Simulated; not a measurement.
# Ga2H2: results and run times by method

Ga2H2 has 4 atoms, and is taken here with a charge of +1 and with spin multiplicity 4, which need not be its ground state. A run at the full CI/cc-pVDZ level (64 basis functions) needed 1.9 min, on one NVIDIA H100 GPU and 2 threads of an AMD EPYC 7R13 (Zen 3). Every run below took under five minutes.

Neighbour distances: Ga–Ga 2.48 Å, Ga–H 1.56 Å. Single points, run with an electronic-structure code.

| Method | Basis | Energy (hartree) | Correlation energy (hartree) | Wall time | Hardware | Notes |
| --- | --- | --- | --- | --- | --- | --- |
| BLYP | cc-pVTZ (114 functions) | −3850.67502 | – | 7.0 s | 1 × NVIDIA H100 + 2 threads, AMD EPYC 7R13 (Zen 3) | unrestricted |
| PBE | cc-pVTZ (114 functions) | −3849.94380 | – | 6.0 s | 1 × NVIDIA H100 + 2 threads, AMD EPYC 7R13 (Zen 3) | unrestricted |
| r²SCAN | cc-pVTZ (114 functions) | −3850.50490 | – | 7.0 s | 1 × NVIDIA H100 + 2 threads, AMD EPYC 7R13 (Zen 3) | unrestricted |
| HF | cc-pVTZ (114 functions) | −3847.33490 | – | 15 s | 1 thread, AMD EPYC 7R13 (Zen 3) | unrestricted |
| B3LYP | cc-pVTZ (114 functions) | −3850.63055 | – | 5.5 s | 1 × NVIDIA H100 + 2 threads, AMD EPYC 7R13 (Zen 3) | unrestricted |
| PBE0 | cc-pVTZ (114 functions) | −3850.01938 | – | 3.0 s | 1 × NVIDIA H100 + 2 threads, AMD EPYC 7R13 (Zen 3) | unrestricted |
| ωB97M-V | cc-pVTZ (114 functions) | −3850.30126 | – | 4.6 s | 1 × NVIDIA H100 + 2 threads, AMD EPYC 7R13 (Zen 3) | unrestricted |
| B2PLYP | cc-pVTZ (114 functions) | −3849.69177 | – | 4.8 s | 1 × NVIDIA H100 + 2 threads, AMD EPYC 7R13 (Zen 3) | 28 frozen orbitals; unrestricted |
| RPA@PBE | cc-pVTZ (114 functions) | −3847.52137 | −0.24556 | 8.0 s | 1 × NVIDIA H100 + 2 threads, AMD EPYC 7R13 (Zen 3) | 28 frozen orbitals; unrestricted |
| CCSD(T) | cc-pVTZ (114 functions) | −3847.44576 | −0.12404 | 10 s | 1 × NVIDIA H100 + 2 threads, AMD EPYC 7R13 (Zen 3) | 28 frozen orbitals; unrestricted |
| CCSDT(Q) | cc-pVTZ (114 functions) | −3847.44731 | −0.12560 | 14 s | 1 × NVIDIA H100 + 2 threads, AMD EPYC 7R13 (Zen 3) | 28 frozen orbitals; unrestricted |
| CCSDTQ | cc-pVDZ (64 functions) | −3847.29086 | −0.11194 | 17 s | 1 × NVIDIA H100 + 2 threads, AMD EPYC 7R13 (Zen 3) | 28 frozen orbitals; unrestricted |
| full CI | cc-pVDZ (64 functions) | −3847.29007 | – | 1.9 min | 1 × NVIDIA H100 + 2 threads, AMD EPYC 7R13 (Zen 3) | 28 frozen orbitals; restricted open-shell |

No ratio to PBE/cc-pVTZ is drawn for the higher levels, because of different settings or searches for a lower state. Some correlated runs don't start from the lowest Hartree–Fock determinant. CCSDT(Q)/cc-pVTZ lies 1.55 millihartree below CCSD(T)/cc-pVTZ.

The full CI/cc-pVDZ run was launched with `dft run in.yaml --threads 2 --pin off --events-out ev --progress --plain --max-ram 24576MiB --backend cuda --devices 0, --max-vram 18GiB`.

Each time is the wall time of a single run on a shared host, where other jobs can slow it. Other jobs may have used the GPU too. The times of the program are those of a development build of December 2026. Unless noted, its times include a search for a lower state from other starts. Results belong to these settings; their convergence is not shown here.
